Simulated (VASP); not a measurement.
How long does r²SCAN take for CaPtSn?

The system is a crystal of composition CaPtSn. A run at the r²SCAN level (6 atoms, 7×9×7 k mesh) finished in 54 min in VASP, with 1 MPI rank on an Intel Xeon.

Starting cell: 6 atoms, space group Imm2, edges of 5.636, 4.433 and 5.636 Å, angles of 66.8°, 103.4° and 113.2°, 19.76 Å³ per atom. Relaxation of cell and atoms, computed with VASP 6.6.1. Settings: plane waves to 500 eV with PAW (Ca_sv, Pt, Sn_d); a 5×5×5 k mesh; no spin polarisation. PBEsol took 33 min with 1 MPI rank on an AMD EPYC (Zen 5). Result: relaxed volume 22.22 Å³/atom, no gap.

Another cell: 6 atoms, space group Imm2, edges of 5.735, 4.511 and 5.735 Å, angles of 66.8°, 103.4° and 113.2°, 20.82 Å³ per atom. Single point with forces and stress, computed with VASP 6.6.1. Settings: plane waves to 550 eV with PAW (Ca_sv, Pt, Sn_d); a 7×9×7 k mesh; no spin polarisation; symmetry off. r²SCAN took 54 min with 1 MPI rank on an Intel Xeon. Result: no gap, pressure 9.6 GPa, largest force 1.131 eV/Å.

The forces show that the atoms are well away from equilibrium. The time of r²SCAN includes a first step with PBE, which took 16 min.

Each step of the r²SCAN run was launched with:
    mpirun -np 1 vasp_std > vasp.out

Each time is the wall time of a single run on a host shared with other jobs, which makes it rough. The results hold for the settings shown, and need not be converged.
